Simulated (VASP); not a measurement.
# What PBE and r²SCAN cost for In3Bi

The system is a crystal of composition In3Bi. A run at the r²SCAN level (4 atoms, 8×8×8 k mesh) took 6.2 min in VASP, with 1 MPI rank on an Intel Xeon. Every run below took under ten minutes.

Cell: 4 atoms, space group Fm-3m, edges of 5.485 Å, angles of 60°, 29.17 Å³ per atom. Single points, computed with VASP 6.6.1. Settings: an 8×8×8 k mesh; no spin polarisation.
- PBE (plane waves to 500 eV with PAW (Bi_d, In_d)): 2.4 min with 1 MPI rank on an AMD EPYC (Zen 3); no gap, pressure 0.0 GPa
- PBEsol (plane waves to 500 eV with PAW (Bi_d, In_d)): 2.2 min with 1 MPI rank on an AMD EPYC (Zen 3); no gap, pressure −2.7 GPa
- r²SCAN (plane waves to 550 eV with PAW (Bi_d, In_d)): 6.2 min with 1 MPI rank on an Intel Xeon; no gap, pressure −1.1 GPa

No ratio to PBE is drawn for r²SCAN, since the runs differ in hardware and settings. The time of r²SCAN includes a first step with PBE, which took 78 s.

Each step of the r²SCAN run was launched with `mpirun -np 1 vasp_std > vasp.out`.

Each time is the wall time of a single run on a host shared with other jobs, which makes it rough. Results belong to these settings; their convergence is not shown here.
